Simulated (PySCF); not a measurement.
# The cost of calculations on C2H9FO2Si2

C2H9FO2Si2 (SMILES CO[SiH](O)[SiH](C)F) has 16 atoms, and is taken here as neutral and with spin multiplicity 1. An NMR calculation at the B97-2/pcSseg-1 level (178 basis functions) took 29 s in PySCF, on 1 thread of an Intel Xeon Platinum 8488C (Sapphire Rapids). Every run below took under a minute.

Neighbour distances include: Si–Si 2.28 Å, Si–F 1.64 Å, Si–O 1.62 to 1.64 Å, Si–C 1.90 Å. NMR calculations, run with PySCF 2.14.0 (with in-house routines). Settings: pcSseg-1 (178 functions); density fitting. Each one ran with 1 thread of an Intel Xeon Platinum 8488C (Sapphire Rapids).

| Method | Mean C shielding (ppm) | Mean H shielding (ppm) | HOMO–LUMO gap (eV) | Wall time | Notes |
| --- | --- | --- | --- | --- | --- |
| LDA | 156.8 | 28.08 | 4.89 | 12 s | continuum solvent, water |
| B97-2 | 160.4 | 28.90 | 7.07 | 29 s | continuum solvent, acetone |

No cost ratio is given, since the runs differ in settings.

Each time is the wall time of a single run on a host shared with other jobs, which makes it rough. The results hold for the settings shown, and need not be converged.
